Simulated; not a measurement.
How long does CCSD(T) take for CH6FInSi?

CH6FInSi (SMILES [CH3][InH][SiH2]F) has 10 atoms, and is taken here as neutral and with spin multiplicity 1. A run at the CCSD(T)/def2-SVP level (102 basis functions) took 17 s, on 2 threads of an Intel Xeon at 2.5 GHz (Skylake/Cascade Lake). Every run below took under a minute.

Neighbour distances include: In–Si 2.59 Å, In–C 2.16 Å, Si–F 1.64 Å, In–H 1.74 Å. Single points, computed with an electronic-structure code. Settings: core potential. Each run used 2 threads of an Intel Xeon at 2.5 GHz (Skylake/Cascade Lake).

Method   Basis                       Energy (hartree)  Correlation energy (hartree)  HOMO–LUMO gap (eV)  Dipole (D)  Wall time  Notes
PBE0     def2-TZVPD (230 functions)  −621.02341        –                             5.17                1.39        16 s       also forces
MP2      def2-TZVPP (238 functions)  −619.90109        −0.84668                      –                   –           13 s       11 frozen orbitals
CCSD(T)  def2-SVP (102 functions)    −619.34822        −0.58238                      –                   –           17 s       11 frozen orbitals

No ratio to PBE0/def2-TZVPD is drawn for MP2/def2-TZVPP or CCSD(T)/def2-SVP, since the runs differ in settings.

Another geometry was used too. Neighbour distances include: In–Si 2.61 Å, In–C 2.24 Å, Si–F 1.63 Å, In–H 1.79 Å. Single point, computed with an electronic-structure code. Settings: def2-SVP (102 functions); no search from other starts; core potential. r²SCAN-D4 took 3.9 s on 2 threads of an Intel Xeon at 2.5 GHz (Skylake/Cascade Lake). Result: energy −620.97142 hartree.

The CCSD(T)/def2-SVP run was launched with:
    dft run input.yaml --threads 2 --pin off --max-ram 4350MiB --events-out events.jsonl --progress --plain --runs-dir runs

Each time is the wall time of a single run on a shared host, where other jobs can slow it. The program was a development build of December 2026, and later builds may differ in speed. Unless noted, its times include a search for a lower state from other starts. Results belong to these settings; their convergence is not shown here.
